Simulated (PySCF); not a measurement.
Timings for C7H12P: ωB97X-D and PBE0

C7H12P (SMILES C=C[P+](C)(C)C#CC) has 20 atoms, and is taken here with a charge of +1 and with spin multiplicity 1. An NMR calculation at the PBE0/pcSseg-1 level (203 basis functions) needed 36 s in PySCF, on 1 thread of an Arm Neoverse V1. Every run below took under a minute.

Neighbour distances: C–P 1.72 to 1.80 Å, C–C 1.22 to 1.44 Å, C–H 1.09 to 1.10 Å. NMR calculations, run with PySCF 2.14.0 (with in-house routines). Settings: pcSseg-1 (203 functions); density fitting. Hardware for each run: 1 thread of an Arm Neoverse V1.

Method   Mean C shielding (ppm)  Mean H shielding (ppm)  HOMO–LUMO gap (eV)  Wall time  Notes
PBE0     111.3                   27.87                   7.37                36 s       continuum solvent, chloroform
ωB97X-D  110.9                   28.03                   10.96               44 s

No ratio is drawn from the two times, since the runs differ in settings.

Each time is the wall time of a single run on a host shared with other jobs, which makes it rough. The results hold for the settings shown, and need not be converged.
